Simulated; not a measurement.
# B2H2O2Cl2F2 at 3 levels of theory: results, times and hardware

B2H2O2Cl2F2 has 10 atoms, and is taken here with a charge of +1 and with spin multiplicity 2. A run at the PBE-QIDH/6-31G* level (124 basis functions) took 15 s, on 8 threads of an Arm Neoverse V2. Every run below took under five minutes.

Neighbour distances: B–Cl 1.78 to 1.81 Å, B–F 1.33 to 1.35 Å, B–O 1.54 to 1.55 Å, O–H 0.96 Å. Single points, run with an electronic-structure code. Settings: unrestricted. Each run used 8 threads of an Arm Neoverse V2.

| Method | Basis | Energy (hartree) | Wall time | Notes |
| --- | --- | --- | --- | --- |
| revPBE | 6-31G (84 functions) | −1320.85177 | 12 s |  |
| PBE-QIDH | 6-31G* (124 functions) | −1320.20237 | 15 s | 16 frozen orbitals; density fitting; also forces |

No cost ratio is given, since the runs differ in settings.

Another geometry was used too. Neighbour distances: B–Cl 1.76 to 1.78 Å, B–F 1.32 to 1.37 Å, B–O 1.53 to 1.54 Å, O–H 1.01 to 1.03 Å. The geometry need not be a minimum. Single point, computed with an electronic-structure code. Settings: pcseg-2 (276 functions); unrestricted. B97 took 2.6 min on 8 threads of an Arm Neoverse V2. Result: energy −1321.29291 hartree.

The PBE-QIDH/6-31G* run was launched with `dft run in.yaml --threads 8 --pin off --events-out ev --progress --plain --max-ram 18278MiB`.

Times are wall-clock times, each measured once on a host shared with other jobs, which makes it rough. The program was a development build of December 2026, and later builds may differ in speed. Unless noted, its times include a search for a lower state from other starts. The results hold for the settings shown, and need not be converged.
